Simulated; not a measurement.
# Hf7InO15 at 3 levels of theory: results, times and hardware

The system is a supercell of composition Hf7InO15. A run at the HSE06 level (23 atoms, 1×1×1 shifted k mesh) finished in 1.8 min, on 8 threads of an AMD EPYC 7R43 (Zen 3). Every run below took under five minutes.

Cell: 23 atoms, edges of 7.192, 7.352 and 7.330 Å, angles of 58.7°, 60.8° and 60.5°, 11.91 Å³ per atom. Single points with forces, computed with an electronic-structure code. Settings: spin-polarised; total moment held. Each one ran with 8 threads of an AMD EPYC 7R43 (Zen 3).
- PBE (plane waves to 420 eV with PAW (an earlier set); 2×2×2 shifted mesh): 29 s; gap 0.74 eV, largest force 0.402 eV/Å, net moment 1.00 μB
- r²SCAN (plane waves to 500 eV with PAW (an earlier set); 1×1×1 shifted mesh): 21 s; gap 1.23 eV, largest force 0.177 eV/Å, net moment 1.00 μB
- HSE06 (plane waves to 420 eV with PAW (an earlier set); 1×1×1 shifted mesh): 1.8 min; gap 1.84 eV, largest force 0.294 eV/Å, net moment 1.00 μB

No ratio to PBE is drawn for r²SCAN or HSE06, since the runs differ in settings. At one k point in this cell, the results of HSE06 may be off.

The HSE06 run was launched with `dft run input.yaml --threads 8 --pin off --max-ram 18841MiB --backend cpu --events-out ev --progress --plain --runs-dir out`.

Times are wall-clock times, each measured once on a host shared with other jobs, which makes it rough. The program was a development build of December 2026, and later builds may differ in speed. With spin, its times can include a search for a lower state. Gaps lie between the cell's highest filled and lowest empty level on the k mesh. The 1×1×1 mesh is coarse, and a denser one would cost more. The results hold for the settings shown, and need not be converged.
